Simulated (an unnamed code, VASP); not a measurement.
# Timings for SrB2: r²SCAN

The system is a crystal of composition SrB2. A relaxation of cell and atoms at the r²SCAN level (3 atoms, 15×15×12 k mesh) took 21 min in VASP, with 1 MPI rank on an Intel Xeon.

Starting cell: 3 atoms, space group P6/mmm, edges of 3.620, 3.620 and 3.982 Å, angles of 90°, 90° and 120°, 15.06 Å³ per atom. Relaxation of cell and atoms, computed with VASP 6.6.1. Settings: plane waves to 550 eV with PAW (B, Sr_sv); a 15×15×12 k mesh; no spin polarisation. r²SCAN took 21 min with 1 MPI rank on an Intel Xeon. Result: relaxed volume 14.04 Å³/atom, no gap.

The time of r²SCAN includes a first relaxation with PBE, which took 3.5 min.

Starting cell: 3 atoms, space group P6/mmm, edges of 3.273, 3.273 and 4.370 Å, angles of 90°, 90° and 120°, 13.51 Å³ per atom. Relaxation of cell and atoms, run with the unnamed code. Settings: plane waves to 420 eV with PAW; a 12×12×8 k mesh; no spin polarisation; PBEsol. Result: relaxed volume 13.52 Å³/atom, no gap.

Each step of the r²SCAN run was launched with `mpirun -np 1 vasp_std > vasp.out`.

Each time is the wall time of a single run on a host shared with other jobs, which makes it rough. Results belong to these settings; their convergence is not shown here.
